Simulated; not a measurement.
# MgHf6O16: results and run times by method

The system is a supercell of composition MgHf6O16 with a charge of −4 per cell. A run at the HSE06 level (23 atoms, 1×1×1 shifted k mesh) needed 19 s, on 8 threads of an Intel Xeon 6975P-C (Granite Rapids). Every run below took under a minute.

Cell: 23 atoms, edges of 7.471, 6.784 and 7.336 Å, angles of 63.8°, 65.7° and 61.7°, 12.35 Å³ per atom. Single points with forces, run with an electronic-structure code. Settings: no spin polarisation. Each run used 8 threads of an Intel Xeon 6975P-C (Granite Rapids).

| Method | Basis | k mesh | Gap (eV) | Largest force (eV/Å) | Wall time |
| --- | --- | --- | --- | --- | --- |
| PBE | PAW (an earlier set), 420 eV | 2×2×2 shifted | 0.02 | 0.352 | 2.9 s |
| r²SCAN | PAW (an earlier set), 500 eV | 1×1×1 shifted | 0.25 | 0.256 | 2.5 s |
| HSE06 | PAW (an earlier set), 420 eV | 1×1×1 shifted | 0.78 | 0.459 | 19 s |

No ratio to PBE is drawn for r²SCAN or HSE06, since the runs differ in settings. At one k point in this cell, the results of HSE06 may be off.

The HSE06 run was launched with `dft run input.yaml --threads 8 --pin off --max-ram 18841MiB --backend cpu --events-out ev --progress --plain --runs-dir out`.

Each time is the wall time of a single run on a host shared with other jobs, which makes it rough. The program was a development build of December 2026, and later builds may differ in speed. Gaps lie between the cell's highest filled and lowest empty level on the k mesh. The 1×1×1 mesh is coarse, and a denser one would cost more. Results belong to these settings; their convergence is not shown here.
